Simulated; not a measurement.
# MgGaH3 at 2 levels of theory: results, times and hardware

MgGaH3 has 5 atoms, and is taken here as neutral and with spin multiplicity 1. A geometry optimisation at the PBE0-D4/def2-TZVP level (98 basis functions) needed 9.5 s, on 2 threads of an Arm Neoverse V1. Every run below took under ten seconds.

Neighbour distances at the start: Mg–Ga 2.62 Å, Ga–H 1.62 Å, Mg–H 1.70 to 1.89 Å. Geometry optimisation, computed with an electronic-structure code. Settings: def2-TZVP (98 functions). PBE0-D4 took 9.5 s on 2 threads of an Arm Neoverse V1. Result: energy −2126.31390 hartree, dipole 0.56 D.

Neighbour distances at the start: Mg–Ga 2.66 Å, Ga–H 1.59 Å, Mg–H 1.71 to 1.72 Å. Geometry optimisation, computed with an electronic-structure code. Settings: def2-SVP (65 functions). PBE-D4 took 7.5 s on 2 threads of an Arm Neoverse V1. Result: energy −2125.93407 hartree, dipole 0.43 D.

The PBE0-D4/def2-TZVP run was launched with `dft run in.yaml --threads 2 --pin off --events-out ev --progress --plain --max-ram 4352MiB`.

Times are wall-clock times, each measured once on a shared host, where other jobs can slow it. The program was a development build of December 2026, and later builds may differ in speed. Unless noted, its times include a search for a lower state from other starts. Results belong to these settings; their convergence is not shown here.
